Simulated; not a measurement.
What LDA and CCSD(T) cost for CH4BFO2

CH4BFO2 (SMILES OBOCF) has 9 atoms, and is taken here as neutral and with spin multiplicity 1. A run at the CCSD(T)/def2-TZVPP level (211 basis functions) took 1.9 min, on 2 threads of an Arm Neoverse V2. Every run below took under five minutes.

Neighbour distances include: C–F 1.37 Å, C–O 1.38 Å, B–O 1.35 to 1.37 Å, O–H 0.96 Å. Single points, computed with an electronic-structure code. Each one ran with 2 threads of an Arm Neoverse V2.

Method     Basis                       Energy (hartree)  Correlation energy (hartree)  HOMO–LUMO gap (eV)  Dipole (D)  Wall time  Notes
LDA        def2-TZVPP (211 functions)  −313.52450        –                             7.06                –           1.1 s
revPBE-D4  def2-TZVPP (211 functions)  −315.79148        –                             7.30                –           1.9 s
B97M-V     def2-TZVPP (211 functions)  −315.80995        –                             8.08                –           9.5 s
r²SCAN-D4  def2-TZVPP (211 functions)  −315.72832        –                             8.02                1.68        4.5 s      also forces
BHLYP-D4   def2-TZVPP (211 functions)  −315.74547        –                             12.46               –           2.6 s
HSE06-D4   def2-TZVPP (211 functions)  −315.53277        –                             9.13                –           2.9 s
PBE0-D4    def2-TZVPP (211 functions)  −315.54764        –                             9.92                –           2.7 s
PBE-QIDH   def2-TZVPP (211 functions)  −315.50386        –                             –                   –           4.9 s      5 frozen orbitals
MP2        def2-QZVPP (405 functions)  −315.36656        −1.06779                      –                   –           19 s       5 frozen orbitals
RPA@PBE    def2-TZVPP (211 functions)  −315.76301        −1.53783                      –                   –           5.5 s      5 frozen orbitals
CCSD(T)    def2-TZVPP (211 functions)  −315.32697        −1.04291                      –                   –           1.9 min    5 frozen orbitals

On like hardware and at like settings, PBE-QIDH/def2-TZVPP took about 4.2 times as long as LDA/def2-TZVPP, RPA@PBE/def2-TZVPP about 4.8 times and CCSD(T)/def2-TZVPP about 100 times. No ratio to LDA/def2-TZVPP is drawn for r²SCAN-D4/def2-TZVPP or MP2/def2-QZVPP, since the runs differ in settings.

The CCSD(T)/def2-TZVPP run was launched with:
    dft run in.yaml --threads 2 --pin off --events-out ev --progress --plain --max-ram 4352MiB

Each time is the wall time of a single run on a host shared with other jobs, which makes it rough. The times of the program are those of a development build of December 2026. Unless noted, its times include a search for a lower state from other starts. Results belong to these settings; their convergence is not shown here.
